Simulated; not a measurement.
# How long does CCSD(T) take for GaPNH2F2?

GaPNH2F2 (SMILES [F][Ga-]1([F])[NH2+][P]1) has 7 atoms, and is taken here as neutral and with spin multiplicity 2. A run at the CCSD(T)/def2-SVP level (102 basis functions) needed 41 s, on 2 threads of an AMD EPYC 7R43 (Zen 3). Every run below took under a minute.

Neighbour distances include: Ga–P 2.31 Å, Ga–F 1.76 Å, Ga–N 2.11 Å, P–N 1.89 Å. Single points, run with an electronic-structure code. Settings: unrestricted. Each run used 2 threads of an AMD EPYC 7R43 (Zen 3).

| Method | Basis | Energy (hartree) | Correlation energy (hartree) | Wall time | Notes |
| --- | --- | --- | --- | --- | --- |
| MP2 | def2-TZVPP (211 functions) | −2519.74714 | −1.05853 | 18 s | 17 frozen orbitals |
| CCSD(T) | def2-SVP (102 functions) | −2518.88306 | −0.88363 | 41 s | 17 frozen orbitals |

No cost ratio is given, since the runs differ in settings.

The CCSD(T)/def2-SVP run was launched with `dft run input.yaml --threads 2 --pin off --max-ram 4350MiB --events-out events.jsonl --progress --plain --runs-dir runs`.

Times are wall-clock times, each measured once on a shared host, where other jobs can slow it. The program was a development build of December 2026, and later builds may differ in speed. Unless noted, its times include a search for a lower state from other starts. The results hold for the settings shown, and need not be converged.
